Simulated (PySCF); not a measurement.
C4H7NO2Si: results and run times by method

C4H7NO2Si (SMILES N#CC=CCO[SiH2]O) has 15 atoms, and is taken here as neutral and with spin multiplicity 1. An NMR calculation at the PBE0/pcSseg-1 level (178 basis functions) needed 30 s in PySCF, on 1 thread of an Arm Neoverse V1.

Neighbour distances include: Si–O 1.61 to 1.63 Å, C–O 1.39 Å, C–N 1.15 Å, C–C 1.33 to 1.49 Å. NMR calculations, computed with PySCF 2.14.0 (with in-house routines). Settings: pcSseg-1 (178 functions); density fitting. Each one ran with 1 thread of an Arm Neoverse V1.

Method  Mean C shielding (ppm)  Mean H shielding (ppm)  HOMO–LUMO gap (eV)  Wall time  Notes
KT3     79.0                    26.95                   4.45                38 s       also field gradients and a triplet excitation
PBE0    72.7                    26.82                   6.51                30 s       also field gradients and fields on a grid
WP04    61.2                    27.34                   5.53                23 s       continuum solvent, cyclohexane

No ratio to KT3 is drawn for PBE0 or WP04, since the runs differ in settings.

Each time is the wall time of a single run on a host shared with other jobs, which makes it rough. Results belong to these settings; their convergence is not shown here.
